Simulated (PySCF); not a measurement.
# The cost of calculations on C2H5AlBBr

C2H5AlBBr (SMILES C=[C]([AlH2])BBr) has 10 atoms, and is taken here as neutral and with spin multiplicity 1. A run at the PBE0/def2-SVP level (117 basis functions) needed 79 s in PySCF, on 1 thread of an Intel Xeon at 2.7 GHz. Every run below took under five minutes.

Neighbour distances include: B–Br 1.87 Å, Al–C 2.00 Å, C–C 1.35 Å, B–C 1.55 Å. Single points with forces, run with PySCF 2.14.0. Each one ran with 1 thread of an Intel Xeon at 2.7 GHz.
- PBE (def2-SVP, 117 functions): 82 s; energy −2919.48838 hartree, HOMO–LUMO gap 3.28 eV, dipole 1.11 D
- HF (def2-SVP, 117 functions): 32 s; energy −2917.19421 hartree, HOMO–LUMO gap 11.74 eV, dipole 1.36 D
- B3LYP (6-31G*, 109 functions; Cartesian functions): 96 s; energy −2920.37886 hartree, HOMO–LUMO gap 5.15 eV, dipole 1.33 D
- PBE0 (def2-SVP, 117 functions): 79 s; energy −2919.62502 hartree, HOMO–LUMO gap 5.45 eV, dipole 1.18 D

With matching settings and hardware, PBE0/def2-SVP took about as long as PBE/def2-SVP. No ratio to PBE/def2-SVP is drawn for B3LYP/6-31G*, since the runs differ in settings.

The PBE0/def2-SVP run was launched with `OMP_NUM_THREADS=1 python job.py`.

Times are wall-clock times, each measured once on a host shared with other jobs, which makes it rough. Results belong to these settings; their convergence is not shown here.
